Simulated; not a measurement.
# Timings for C3H14AlNSi: PBE, CCSD(T) and more

C3H14AlNSi has 20 atoms, and is taken here as neutral and with spin multiplicity 1. A run at the CCSD(T)/def2-TZVP level (268 basis functions) finished in 1.8 min, on 8 threads of an Intel Xeon Platinum 8488C (Sapphire Rapids).

Neighbour distances include: Si–N 1.76 Å, Al–N 1.96 Å, Al–C 1.96 to 2.16 Å, Si–H 1.49 to 1.50 Å. The geometry comes from a search for a transition state. Single points, computed with an electronic-structure code. Each run used 8 threads of an Intel Xeon Platinum 8488C (Sapphire Rapids).

| Method | Basis | Energy (hartree) | Dipole (D) | Wall time | Notes |
| --- | --- | --- | --- | --- | --- |
| LDA | def2-TZVPP | −705.67062 | 1.21 | 3.0 s | also forces |
| PBE-D4 | def2-TZVPP | −709.00277 | 1.23 | 3.0 s | also forces |
| B97M-V | def2-TZVPP | −709.39176 | 1.30 | 8.3 s | also forces |
| r²SCAN-D4 | def2-TZVPP | −709.37460 | 1.28 | 4.5 s | also forces |
| B3LYP-D4 | def2-TZVPP | −709.61531 | 1.28 | 7.9 s | also forces |
| PBE0-D4 | def2-TZVPP | −709.08454 | 1.27 | 6.6 s | also forces |
| ωB97M-V | def2-TZVPP | −709.37417 | 1.31 | 13 s | also forces |
| PBE-QIDH | def2-TZVPP | −708.87723 | – | 8.1 s |  |
| MP2 | def2-TZVPP | −708.15187 | – | 6.6 s |  |
| CCSD(T) | def2-TZVP (268 functions) | −708.22556 | – | 1.8 min |  |

With matching settings and hardware, r²SCAN-D4/def2-TZVPP took about 1.5 times as long as PBE-D4/def2-TZVPP, and ωB97M-V/def2-TZVPP about 4.4 times. No ratio to PBE-D4/def2-TZVPP is drawn for PBE-QIDH/def2-TZVPP, MP2/def2-TZVPP or CCSD(T)/def2-TZVP, since the runs differ in settings.

The CCSD(T)/def2-TZVP run was launched with `dft run input.yaml --threads 8 --pin off --max-ram 18432MiB --backend cpu --events-out ev --progress --plain --runs-dir out`.

Each time is the wall time of a single run on a host shared with other jobs, which makes it rough. The program was a development build of December 2026, and later builds may differ in speed. Unless noted, its times include a search for a lower state from other starts. The results hold for the settings shown, and need not be converged.
